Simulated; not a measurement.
ZnIn25P27: results and run times by method

The system is a supercell of composition ZnIn25P27 with a charge of −4 per cell. A run at the HSE06 level (53 atoms, 1×1×1 shifted k mesh) took 19 s, on one NVIDIA H100 GPU and 2 threads of an AMD EPYC 7R13 (Zen 3). Every run below took under a minute.

Cell: 53 atoms, edges of 12.533 Å, angles of 60°, 26.27 Å³ per atom. Single points with forces, run with an electronic-structure code. Settings: no spin polarisation. Hardware for each run: one NVIDIA H100 GPU and 2 threads of an AMD EPYC 7R13 (Zen 3).

Method  Basis                         k mesh         Gap (eV)  Largest force (eV/Å)  Wall time
PBE     PAW (an earlier set), 420 eV  2×2×2 shifted  0.92      0.230                 4.2 s
r²SCAN  PAW (an earlier set), 500 eV  1×1×1 shifted  1.21      0.296                 3.5 s
HSE06   PAW (an earlier set), 420 eV  1×1×1 shifted  –         0.346                 19 s

No ratio to PBE is drawn for r²SCAN or HSE06, since the runs differ in settings. At one k point in this cell, the results of HSE06 may be off.

Each time is the wall time of a single run on a host shared with other jobs, which makes it rough. Other jobs may have used the GPU too. The times of the program are those of a development build of December 2026. Gaps lie between the cell's highest filled and lowest empty level on the k mesh. The results hold for the settings shown, and need not be converged.
